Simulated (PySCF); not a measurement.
Timings for C4H7FN: PBE0 and B3LYP

C4H7FN (SMILES C[N+]#CC(C)F) has 13 atoms, and is taken here with a charge of +1 and with spin multiplicity 1. An NMR calculation at the B3LYP/pcSseg-1 level (137 basis functions) finished in 22 s in PySCF, on 1 thread of an Arm Neoverse N1. Every run below took under a minute.

Neighbour distances: C–F 1.37 Å, C–N 1.15 to 1.37 Å, C–C 1.44 to 1.53 Å, C–H 1.09 to 1.10 Å. NMR calculations, run with PySCF 2.14.0 (with in-house routines). Settings: density fitting. Each run used 1 thread of an Arm Neoverse N1.

Method  Basis                     Mean C shielding (ppm)  Mean H shielding (ppm)  HOMO–LUMO gap (eV)  Wall time  Notes
B3LYP   pcSseg-1 (137 functions)  121.2                   28.03                   7.59                22 s       also field gradients
PBE0    STO-3G (37 functions)     184.4                   29.48                   6.36                4.7 s

No ratio is drawn from the two times, since the runs differ in settings.

Times are wall-clock times, each measured once on a host shared with other jobs, which makes it rough. The results hold for the settings shown, and need not be converged.
